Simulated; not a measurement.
# How long does r²SCAN take for NaAlSi2H3Br?

NaAlSi2H3Br has 8 atoms, and is taken here as neutral and with spin multiplicity 1. A run at the r²SCAN-D4/def2-SVP level (116 basis functions) finished in 2.9 s, on 2 threads of an Arm Neoverse V1. Every run below took under ten seconds.

Neighbour distances include: Al–Br 2.36 Å, Na–Br 2.87 Å, Si–Si 2.31 Å, Al–Si 2.42 to 2.48 Å. Single points, computed with an electronic-structure code. Each run used 2 threads of an Arm Neoverse V1.

| Method | Basis | Energy (hartree) | Wall time | Notes |
| --- | --- | --- | --- | --- |
| r²SCAN-D4 | def2-SVP (116 functions) | −3558.96147 | 2.9 s | no search from other starts |
| HF | STO-3G (57 functions) | −3516.41267 | 0.42 s |  |

No cost ratio is given, since the runs differ in settings.

The r²SCAN-D4/def2-SVP run was launched with `dft run input.yaml --threads 2 --pin off --max-ram 4350MiB --events-out events.jsonl --progress --plain --runs-dir runs`.

Times are wall-clock times, each measured once on a host shared with other jobs, which makes it rough. The times of the program are those of a development build of December 2026. Unless noted, its times include a search for a lower state from other starts. Results belong to these settings; their convergence is not shown here.
